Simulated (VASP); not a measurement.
# Co at 3 levels of theory: results, times and hardware

The system is a crystal of composition Co. A relaxation of cell and atoms at the r²SCAN level (3 atoms, 6×6×6 k mesh) finished in 4.7 min in VASP, with 1 MPI rank on an Intel Xeon 6975P-C (Granite Rapids).

Starting cell: 3 atoms, space group P6/mmm, edges of 4.144, 4.144 and 2.541 Å, angles of 90°, 90° and 120°, 12.60 Å³ per atom. Relaxations of cell and atoms, computed with VASP 6.6.1. Further output: populations. Settings: plane waves to 600 eV with PAW (Co); a 6×6×6 k mesh; spin-polarised.

| Method | Relaxed volume (Å³/atom) | Gap (eV) | Net moment (μB) | Wall time | Hardware |
| --- | --- | --- | --- | --- | --- |
| PBE | 11.05 | none | 5.01 | 70 s | 1 MPI rank, Intel Xeon 6975P-C (Granite Rapids) |
| PBEsol | 10.54 | none | 4.93 | 6.5 min | 1 MPI rank, AMD EPYC 7R13 (Zen 3) |
| r²SCAN | 10.79 | none | 5.32 | 4.7 min | 1 MPI rank, Intel Xeon 6975P-C (Granite Rapids) |

No ratio to PBE is drawn for r²SCAN, since the runs differ in settings. The cell relaxes to 10.79 Å³ per atom with r²SCAN, against 11.05 with PBE. The time of r²SCAN includes a first step with PBE, which took 26 s.

Each step of the r²SCAN run was launched with `mpirun -np 1 vasp_std > vasp.out`.

Times are wall-clock times, each measured once on a host shared with other jobs, which makes it rough. The results hold for the settings shown, and need not be converged.
